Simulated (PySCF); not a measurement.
# C2H6Cl2SSi: results and run times by method

C2H6Cl2SSi (SMILES CS[SiH2]C(Cl)Cl) has 12 atoms, and is taken here as neutral and with spin multiplicity 1. An NMR calculation at the B3LYP/pcSseg-1 level (160 basis functions) needed 17 s in PySCF, on 1 thread of an Arm Neoverse V1.

Neighbour distances include: Si–S 2.14 Å, C–Cl 1.78 Å, C–S 1.82 Å, Si–C 1.90 Å. NMR calculations, run with PySCF 2.14.0 (with in-house routines). Settings: pcSseg-1 (160 functions); density fitting. Each run used 1 thread of an Arm Neoverse V1.

| Method | Mean C shielding (ppm) | Mean H shielding (ppm) | HOMO–LUMO gap (eV) | Wall time |
| --- | --- | --- | --- | --- |
| KT3 | 138.2 | 27.85 | 4.47 | 22 s |
| PBE | 134.9 | 27.65 | 4.45 | 22 s |
| B3LYP | 135.4 | 27.97 | 6.21 | 17 s |
| B97-2 | 141.3 | 27.96 | 6.38 | 17 s |
| PBE0 | 142.7 | 27.83 | 6.66 | 17 s |

At the same numerical settings on the same kind of machine, PBE0 took about 0.75 times as long as PBE. A ratio under one can come from fewer iterations or a quieter host.

Each time is the wall time of a single run on a shared host, where other jobs can slow it. The results hold for the settings shown, and need not be converged.
